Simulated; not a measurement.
The cost of calculations on GaAs

The system is a crystal of composition GaAs. A relaxation of cell and atoms at the r²SCAN level (4 atoms, 4×4×4 k mesh) took 4.9 min, on 1 thread of an Arm Neoverse V2. Every run below took under ten minutes.

Starting cell: 4 atoms, space group Cmcm, edges of 5.868, 5.868 and 4.131 Å, angles of 90°, 90° and 138.5°, 23.57 Å³ per atom. Relaxations of cell and atoms, run with an electronic-structure code. Settings: a 4×4×4 k mesh; no spin polarisation.

Method  Basis        Relaxed volume (Å³/atom)  Gap (eV)  Wall time  Hardware
PBE     PAW, 420 eV  20.55                     none      19 s       1 thread, Intel Xeon 6975P-C (Granite Rapids)
r²SCAN  PAW, 500 eV  21.46                     none      4.9 min    1 thread, Arm Neoverse V2

No cost ratio is given, since the runs differ in hardware and settings.

The r²SCAN run was launched with:
    dft run input.yaml --threads 1 --pin off --max-ram 3072MiB --backend cpu --events-out ev --progress --plain --runs-dir out

Each time is the wall time of a single run on a shared host, where other jobs can slow it. The times of the program are those of a development build of December 2026. The results hold for the settings shown, and need not be converged.
